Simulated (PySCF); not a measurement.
# What BHandHLYP and PBE0 cost for C2H7BClNO

C2H7BClNO (SMILES CNB(Cl)OC) has 13 atoms, and is taken here as neutral and with spin multiplicity 1. An NMR calculation at the PBE0/pcSseg-1 level (144 basis functions) needed 9.7 s in PySCF, on 1 thread of an AMD EPYC 7B13 (Zen 3). Every run below took under a minute.

Neighbour distances include: B–Cl 1.77 Å, C–O 1.41 Å, C–N 1.45 Å, B–O 1.34 Å. NMR calculation, computed with PySCF 2.14.0 (with in-house routines). Settings: pcSseg-1 (144 functions); density fitting. PBE0 took 9.7 s on 1 thread of an AMD EPYC 7B13 (Zen 3). Result: mean C shielding 143.6 ppm, mean H shielding 28.36 ppm, HOMO–LUMO gap 8.69 eV.

Another geometry was used too. Neighbour distances include: B–Cl 1.80 Å, C–O 1.40 Å, C–N 1.45 Å, B–O 1.36 Å. NMR calculation, computed with PySCF 2.14.0 (with in-house routines). Settings: pcSseg-1 (144 functions); density fitting. BHandHLYP took 15 s on 1 thread of an Intel Xeon Platinum 8488C (Sapphire Rapids). Result: mean C shielding 141.9 ppm, mean H shielding 28.22 ppm, HOMO–LUMO gap 10.46 eV.

Each time is the wall time of a single run on a host shared with other jobs, which makes it rough. The results hold for the settings shown, and need not be converged.
